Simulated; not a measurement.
Pb3: results and run times by method

Pb3 has 3 atoms, and is taken here with a charge of +1 and with spin multiplicity 4, which need not be its ground state. A run at the CCSD(T)/def2-SVP level (78 basis functions) took 4.8 s, on 4 threads of an Arm Neoverse V1, building on an earlier run.

Neighbour distances: Pb–Pb 3.15 Å. Single points, computed with an electronic-structure code. Settings: unrestricted; no search from other starts; core potential; started from an earlier run. Each one ran with 4 threads of an Arm Neoverse V1.

Method      Basis                      Energy (hartree)  Correlation energy (hartree)  Wall time  Notes
LDA         def2-TZVP (150 functions)  −577.66426        –                             1.2 s
PBE-D4      def2-TZVP (150 functions)  −578.54938        –                             2.1 s
r²SCAN-D4   def2-TZVP (150 functions)  −578.71518        –                             7.0 s
HSE06-D4    def2-TZVP (150 functions)  −578.44779        –                             3.6 s
PBE0-D4     def2-TZVP (150 functions)  −578.44866        –                             3.5 s
r²SCANh-D4  def2-TZVP (150 functions)  −578.64371        –                             7.5 s
PBE-QIDH    def2-TZVP (150 functions)  −577.76257        –                             6.0 s      12 frozen orbitals
MP2         def2-TZVP (150 functions)  −576.49919        −1.13728                      4.1 s      12 frozen orbitals
RPA@PBE     def2-TZVP (150 functions)  −576.71605        −1.40162                      6.0 s      12 frozen orbitals
CCSD(T)     def2-SVP (78 functions)    −575.61738        −0.26906                      4.8 s      12 frozen orbitals

No ratio to PBE-D4/def2-TZVP is drawn for the higher levels, because of different settings or a start from an earlier run.

The CCSD(T)/def2-SVP run was launched with:
    dft run in.yaml --threads 4 --pin off --events-out ev --progress --plain --max-ram 3916MiB

Times are wall-clock times, each measured once on a shared host, where other jobs can slow it. The program was a development build of December 2026, and later builds may differ in speed. Results belong to these settings; their convergence is not shown here.
